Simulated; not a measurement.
C2BN at 2 levels of theory: results, times and hardware

C2BN (SMILES B#C[N+]#[C-]) has 4 atoms, and is taken here as neutral and with spin multiplicity 1. A run at the r²SCAN-D4/def2-SVP level (56 basis functions) finished in 1.1 s, on 2 threads of an Arm Neoverse V1.

Neighbour distances: C–N 1.17 to 1.30 Å, B–C 1.32 Å. Single points, computed with an electronic-structure code. Each run used 2 threads of an Arm Neoverse V1.

Method     Basis                    Energy (hartree)  Wall time  Notes
r²SCAN-D4  def2-SVP (56 functions)  −155.29294        1.1 s      no search from other starts
HF         STO-3G (20 functions)    −152.53598        0.12 s

No cost ratio is given, since the runs differ in settings.

The r²SCAN-D4/def2-SVP run was launched with:
    dft run input.yaml --threads 2 --pin off --max-ram 4350MiB --events-out events.jsonl --progress --plain --runs-dir runs

Times are wall-clock times, each measured once on a shared host, where other jobs can slow it. The program was a development build of December 2026, and later builds may differ in speed. Unless noted, its times include a search for a lower state from other starts. Results belong to these settings; their convergence is not shown here.
